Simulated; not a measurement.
# Timings for B7O9: PBE, MP2 and more

B7O9 has 16 atoms, and is taken here with a charge of +1 and with spin multiplicity 1. A run at the MP2/def2-SVP level (224 basis functions) needed 5.5 s, on 4 threads of an Arm Neoverse V2, building on an earlier run.

Neighbour distances: B–O 1.21 to 1.48 Å, B–B 1.68 Å. Single points, run with an electronic-structure code. Settings: no search from other starts. Hardware for each run: 4 threads of an Arm Neoverse V2.
- BLYP-D4 (def2-TZVP, 496 functions; started from an earlier run): 10 s; energy −851.60209 hartree, HOMO–LUMO gap 3.09 eV
- PBE-D4 (def2-TZVP, 496 functions; started from an earlier run): 9.5 s; energy −850.72877 hartree, HOMO–LUMO gap 3.07 eV
- r²SCAN-D4 (def2-TZVP, 496 functions; started from an earlier run): 18 s; energy −851.25425 hartree, HOMO–LUMO gap 3.55 eV
- HF (STO-3G, 80 functions): 0.65 s; energy −835.81649 hartree, HOMO–LUMO gap 13.11 eV
- PBE0-D4 (def2-TZVP, 496 functions; started from an earlier run): 29 s; energy −850.72782 hartree, HOMO–LUMO gap 5.41 eV
- MP2 (def2-SVP, 224 functions; 16 frozen orbitals; started from an earlier run): 5.5 s; energy −848.44532 hartree, correlation energy −2.10699 hartree

No ratio to PBE-D4/def2-TZVP is drawn for r²SCAN-D4/def2-TZVP, PBE0-D4/def2-TZVP or MP2/def2-SVP, because of different settings or a start from an earlier run.

The MP2/def2-SVP run was launched with `dft run in.yaml --threads 4 --pin off --events-out ev --progress --plain --max-ram 6963MiB`.

Each time is the wall time of a single run on a host shared with other jobs, which makes it rough. The program was a development build of December 2026, and later builds may differ in speed. Results belong to these settings; their convergence is not shown here.
